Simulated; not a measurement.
# The cost of calculations on CHOSi2

CHOSi2 (SMILES C#[Si][Si-]=O) has 5 atoms, and is taken here with a charge of −1 and with spin multiplicity 1. A run at the r²SCAN-D4/def2-SVPD level (99 basis functions) took 1.2 s, on 1 thread of an Intel Xeon 6975P-C (Granite Rapids). Every run below took under ten seconds.

Neighbour distances: Si–Si 2.25 Å, Si–O 1.55 Å, Si–C 1.70 Å, C–H 1.09 Å. Single points, run with an electronic-structure code. Hardware for each run: 1 thread of an Intel Xeon 6975P-C (Granite Rapids).
- r²SCAN-D4 (def2-SVPD, 99 functions; no search from other starts): 1.2 s; energy −692.46951 hartree, HOMO–LUMO gap 1.48 eV
- HF (STO-3G, 29 functions): 0.12 s; energy −682.59988 hartree

No cost ratio is given, since the runs differ in settings.

The r²SCAN-D4/def2-SVPD run was launched with `dft run input.yaml --threads 1 --pin off --max-ram 2610MiB --events-out events.jsonl --progress --plain --runs-dir runs`.

Each time is the wall time of a single run on a shared host, where other jobs can slow it. The program was a development build of December 2026, and later builds may differ in speed. Unless noted, its times include a search for a lower state from other starts. Results belong to these settings; their convergence is not shown here.
